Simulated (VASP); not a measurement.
# Na2GaCl3: results and run times by method

The system is a crystal of composition Na2GaCl3. A run at the r²SCAN level (6 atoms, 6×6×4 k mesh) finished in 14 min in VASP, with 1 MPI rank on an AMD EPYC (Zen 5).

Cell: 6 atoms, space group P4mm, edges of 5.188, 5.188 and 9.583 Å, angles of 90°, 42.99 Å³ per atom. Single points with forces and stress, computed with VASP 6.6.1. Settings: a 6×6×4 k mesh; no spin polarisation. Each run used 1 MPI rank on an AMD EPYC (Zen 5).

| Method | Basis | Gap (eV) | Pressure (GPa) | Largest force (eV/Å) | Wall time |
| --- | --- | --- | --- | --- | --- |
| PBE | PAW (Cl, Ga_d, Na_pv), 500 eV | 2.75 | 0.0 | 0.011 | 3.3 min |
| r²SCAN | PAW (Cl, Ga_d, Na_pv), 550 eV | 3.11 | −0.5 | 0.268 | 14 min |

No ratio is drawn from the two times, since the runs differ in settings. The time of r²SCAN includes a first step with PBE, which took 3.3 min.

Each step of the r²SCAN run was launched with `mpirun -np 1 vasp_std > vasp.out`.

Each time is the wall time of a single run on a host shared with other jobs, which makes it rough. Gaps are read on the k mesh, which can miss the band edges. Results belong to these settings; their convergence is not shown here.
